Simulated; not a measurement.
# Timings for C3H5ClOSi: LDA, CCSD(T) and more

C3H5ClOSi (SMILES C=C(Cl)[SiH2]C=O) has 11 atoms, and is taken here as neutral and with spin multiplicity 1. A run at the CCSD(T)/def2-TZVPP level (278 basis functions) finished in 4.5 min, on 4 threads of an Arm Neoverse V1. Every run below took under five minutes.

Neighbour distances include: C–Cl 1.74 Å, Si–C 1.87 to 1.93 Å, C–O 1.20 Å, C–C 1.33 Å. Single points, computed with an electronic-structure code. Each run used 4 threads of an Arm Neoverse V1.

| Method | Basis | Energy (hartree) | Correlation energy (hartree) | HOMO–LUMO gap (eV) | Dipole (D) | Wall time | Notes |
| --- | --- | --- | --- | --- | --- | --- | --- |
| LDA | def2-TZVPP (278 functions) | −938.02011 | – | 2.63 | – | 1.8 s |  |
| BLYP-D4 | def2-TZVPP (278 functions) | −942.25502 | – | 2.82 | – | 2.7 s |  |
| B97M-V | def2-TZVPP (278 functions) | −942.08085 | – | 3.40 | – | 12 s |  |
| r²SCAN-D4 | def2-TZVPP (278 functions) | −942.13188 | – | 3.20 | 2.38 | 6.5 s | also forces |
| HSE06-D4 | def2-TZVPP (278 functions) | −941.77959 | – | 4.52 | – | 4.6 s |  |
| PBE0-D4 | def2-TZVPP (278 functions) | −941.80435 | – | 5.31 | – | 4.2 s |  |
| r²SCAN0-D4 | def2-TZVPP (278 functions) | −942.09618 | – | 5.59 | – | 7.0 s |  |
| PBE-QIDH | def2-TZVPP (278 functions) | −941.59384 | – | – | – | 8.5 s | 14 frozen orbitals |
| MP2 | def2-QZVPP (518 functions) | −940.98252 | −1.08835 | – | – | 32 s | 14 frozen orbitals |
| RPA@PBE | def2-TZVPP (278 functions) | −941.45015 | −1.66186 | – | – | 7.5 s | 14 frozen orbitals |
| CCSD(T) | def2-TZVPP (278 functions) | −940.97356 | −1.10961 | – | – | 4.5 min | 14 frozen orbitals |

On like hardware and at like settings, PBE-QIDH/def2-TZVPP took about 4.7 times as long as LDA/def2-TZVPP, RPA@PBE/def2-TZVPP about 4.2 times and CCSD(T)/def2-TZVPP about 150 times. No ratio to LDA/def2-TZVPP is drawn for r²SCAN-D4/def2-TZVPP or MP2/def2-QZVPP, since the runs differ in settings.

Times are wall-clock times, each measured once on a shared host, where other jobs can slow it. The program was a development build of December 2026, and later builds may differ in speed. Unless noted, its times include a search for a lower state from other starts. The results hold for the settings shown, and need not be converged.
